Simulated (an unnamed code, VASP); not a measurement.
# Sc3Al9: results and run times by method

The system is a slab of composition Sc3Al9. A relaxation of the atoms at the r²SCAN level (12 atoms, 9×9×1 k mesh) needed 80 s in the unnamed code, on 4 threads of an Intel Xeon Platinum 8259CL (Cascade Lake).

Starting cell: 12 atoms, edges of 5.778, 5.778 and 18.718 Å, angles of 90°, 90° and 120°. Relaxation of the atoms, run with the unnamed code. Settings: plane waves to 500 eV with PAW (an earlier set); a 9×9×1 k mesh; no spin polarisation. r²SCAN took 80 s on 4 threads of an Intel Xeon Platinum 8259CL (Cascade Lake). Result: no gap.

Another structure of this composition, at the start: 12 atoms, edges of 5.805, 5.805 and 18.740 Å, angles of 90°, 90° and 120°. Relaxation of the atoms, computed with VASP 6.6.1. Settings: plane waves to 450 eV with PAW (Al, Sc_sv); a 9×9×1 k mesh; no spin polarisation; PBE. Result: no gap.

The r²SCAN run was launched with `dft run input.yaml --threads 4 --pin off --max-ram 10240MiB --backend cpu --events-out ev --progress --plain --runs-dir out`.

Each time is the wall time of a single run on a host shared with other jobs, which makes it rough. The times of the unnamed code are those of a development build of December 2026. Results belong to these settings; their convergence is not shown here.
